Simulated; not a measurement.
# Si2N2H5 at 2 levels of theory: results, times and hardware

Si2N2H5 (SMILES [N]=[SiH]N[SiH3]) has 9 atoms, and is taken here as neutral and with spin multiplicity 2. A run at the r²SCAN-D4/def2-SVP level (89 basis functions) took 3.9 s, on 2 threads of an Arm Neoverse V1. Every run below took under ten seconds.

Neighbour distances: Si–N 1.62 to 1.74 Å, Si–H 1.45 to 1.47 Å, N–H 1.01 Å. Single points, computed with an electronic-structure code. Settings: unrestricted. Each one ran with 2 threads of an Arm Neoverse V1.
- r²SCAN-D4 (def2-SVP, 89 functions; no search from other starts): 3.9 s; energy −691.04098 hartree
- HF (STO-3G, 33 functions): 0.40 s; energy −681.53524 hartree

No ratio is drawn from the two times, since the runs differ in settings. ⟨S²⟩ of the unrestricted determinant reaches 1.28, against 0.75 for a pure spin state.

The r²SCAN-D4/def2-SVP run was launched with `dft run input.yaml --threads 2 --pin off --max-ram 4350MiB --events-out events.jsonl --progress --plain --runs-dir runs`.

Each time is the wall time of a single run on a shared host, where other jobs can slow it. The program was a development build of December 2026, and later builds may differ in speed. Unless noted, its times include a search for a lower state from other starts. The results hold for the settings shown, and need not be converged.
